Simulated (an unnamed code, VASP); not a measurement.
RuSb: results and run times by method

The system is a crystal of composition RuSb. A run at the r²SCAN level (2 atoms, 12×12×12 k mesh) finished in 5.0 s in the unnamed code, on 2 threads of an Arm Neoverse V1.

Cell: 2 atoms, space group Fm-3m, edges of 3.808 Å, angles of 60°, 19.52 Å³ per atom. Single points with forces, stress and populations, run with the unnamed code. Settings: a 12×12×12 k mesh; no spin polarisation. Each one ran with 2 threads of an Arm Neoverse V1.

Method  Basis        Gap (eV)  Pressure (GPa)  Wall time  Notes
LDA     PAW, 420 eV  none      −8.6            2.1 s
PBEsol  PAW, 420 eV  none      −5.6            2.1 s
r²SCAN  PAW, 500 eV  none      −2.5            5.0 s      also fields on a grid

No ratio to LDA is drawn for r²SCAN, since the runs differ in settings.

Starting cell: 2 atoms, space group Fm-3m, edges of 4.474 Å, angles of 60°, 31.66 Å³ per atom. Relaxation of cell and atoms, computed with VASP 6.6.1. Settings: plane waves to 550 eV with PAW (Ru_pv, Sb); a 6×6×6 k mesh; no spin polarisation; r²SCAN. Result: relaxed volume 19.16 Å³/atom, no gap.

r²SCAN includes a first relaxation with PBE.

The r²SCAN (unnamed code) run was launched with:
    dft run input.yaml --threads 2 --pin off --max-ram 2662MiB --backend cpu --events-out ev --progress --plain --runs-dir out

Each time is the wall time of a single run on a shared host, where other jobs can slow it. The unnamed code was a development build of December 2026, and later builds may differ in speed. The results hold for the settings shown, and need not be converged.
